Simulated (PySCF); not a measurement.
The cost of calculations on C6H7O3P

C6H7O3P (SMILES COC(=O)c1occ(C)p1) has 17 atoms, and is taken here as neutral and with spin multiplicity 1. An NMR calculation at the PBE0/pcSseg-1 level (212 basis functions) needed 35 s in PySCF, on 1 thread of an Arm Neoverse V2. Every run below took under five minutes.

Neighbour distances: C–P 1.72 to 1.79 Å, C–O 1.20 to 1.42 Å, C–C 1.36 to 1.50 Å, C–H 1.09 to 1.10 Å. TDDFT calculation with polarisability, computed with PySCF 2.14.0 (with in-house routines). Settings: def2-SVPD (269 functions); density fitting; continuum solvent, cyclohexane. CAM-B3LYP (6 singlets) took 76 s on 1 thread of an Arm Neoverse V2. Result: lowest singlet excitation 4.57 eV, HOMO–LUMO gap 7.41 eV.

The geometry is the same as above. NMR calculation, run with PySCF 2.14.0 (with in-house routines). Settings: pcSseg-1 (212 functions); density fitting; continuum solvent, water. PBE0 took 35 s on 1 thread of an Arm Neoverse V2. Result: mean C shielding 63.6 ppm, mean H shielding 27.29 ppm, HOMO–LUMO gap 5.17 eV.

Times are wall-clock times, each measured once on a shared host, where other jobs can slow it. The results hold for the settings shown, and need not be converged.
